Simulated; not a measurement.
# The cost of calculations on H3

H3 has 3 atoms, and is taken here with a charge of +1 and with spin multiplicity 1. A run at the PBE0-D4/aug-cc-pVTZ level (69 basis functions) finished in 0.39 s, on 1 thread of an Intel Xeon 6975P-C (Granite Rapids). Every run below took under ten seconds.

No bond of normal length joins H, H and H, which come within 1.12 Å. Single points with forces, run with an electronic-structure code. Settings: aug-cc-pVTZ (69 functions).
- PBE-D4: 0.26 s on 1 thread of an Intel Xeon at 2.8 GHz (Skylake/Cascade Lake); energy −1.22878 hartree
- PBE0-D4: 0.39 s on 1 thread of an Intel Xeon 6975P-C (Granite Rapids); energy −1.22164 hartree

No ratio is drawn from the two times, since the runs differ in hardware.

The PBE0-D4 run was launched with `dft run input.yaml --threads 1 --pin off --max-ram 2560MiB --backend cpu --events-out ev --progress --plain --runs-dir out`.

Each time is the wall time of a single run on a shared host, where other jobs can slow it. The program was a development build of December 2026, and later builds may differ in speed. Unless noted, its times include a search for a lower state from other starts. The results hold for the settings shown, and need not be converged.
